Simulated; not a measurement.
# What HF and r²SCAN cost for GaGeNH

GaGeNH has 4 atoms, and is taken here with a charge of −1 and with spin multiplicity 3, which need not be its ground state. A run at the r²SCAN-D4/def2-SVPD level (104 basis functions) took 4.5 s, on 2 threads of an Arm Neoverse V1. Every run below took under ten seconds.

Neighbour distances: Ga–Ge 2.50 Å, Ge–N 1.67 Å. No bond of normal length joins GaGeN and H, which come within 2.10 Å. Single points, run with an electronic-structure code. Settings: unrestricted. Each run used 2 threads of an Arm Neoverse V1.
- r²SCAN-D4 (def2-SVPD, 104 functions; no search from other starts): 4.5 s; energy −4056.53876 hartree
- HF (STO-3G, 42 functions): 3.9 s; energy −4006.89453 hartree

No cost ratio is given, since the runs differ in settings. ⟨S²⟩ of the unrestricted determinant reaches 3.55, against 2.00 for a pure spin state.

The r²SCAN-D4/def2-SVPD run was launched with `dft run input.yaml --threads 2 --pin off --max-ram 4350MiB --events-out events.jsonl --progress --plain --runs-dir runs`.

Each time is the wall time of a single run on a host shared with other jobs, which makes it rough. The program was a development build of December 2026, and later builds may differ in speed. Unless noted, its times include a search for a lower state from other starts. The results hold for the settings shown, and need not be converged.
